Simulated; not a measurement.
# How long does PBE0 take for C21H4F8N4OOs?

C21H4F8N4OOs has 39 atoms, and is taken here with a charge of +1 and with spin multiplicity 2. A run at the PBE0-D4/def2-TZVP level (1118 basis functions) needed 27 s, on one NVIDIA H100 GPU and 4 threads of an AMD EPYC 7R13 (Zen 3).

Neighbour distances include: Os–N 2.06 Å, Os–C 1.80 Å, C–F 1.32 Å, C–O 1.17 Å. Single points, computed with an electronic-structure code. Settings: def2-TZVP (1118 functions); unrestricted; no search from other starts; density fitting; core potential. Each run used one NVIDIA H100 GPU and 4 threads of an AMD EPYC 7R13 (Zen 3).
- PBE-D4 (started from an earlier run): 20 s; energy −1985.02423 hartree
- r²SCAN-D4 (started from an earlier run): 29 s; energy −1986.07515 hartree
- PBE0-D4: 27 s; energy −1984.92712 hartree

No ratio to PBE-D4 is drawn for r²SCAN-D4 or PBE0-D4, because of different settings or a start from an earlier run.

The PBE0-D4 run was launched with `dft run in.yaml --threads 4 --pin off --events-out ev --progress --plain --max-ram 46080MiB --backend cuda --devices 0, --max-vram 37GiB`.

Each time is the wall time of a single run on a shared host, where other jobs can slow it. Other jobs may have used the GPU too. The program was a development build of December 2026, and later builds may differ in speed. Results belong to these settings; their convergence is not shown here.
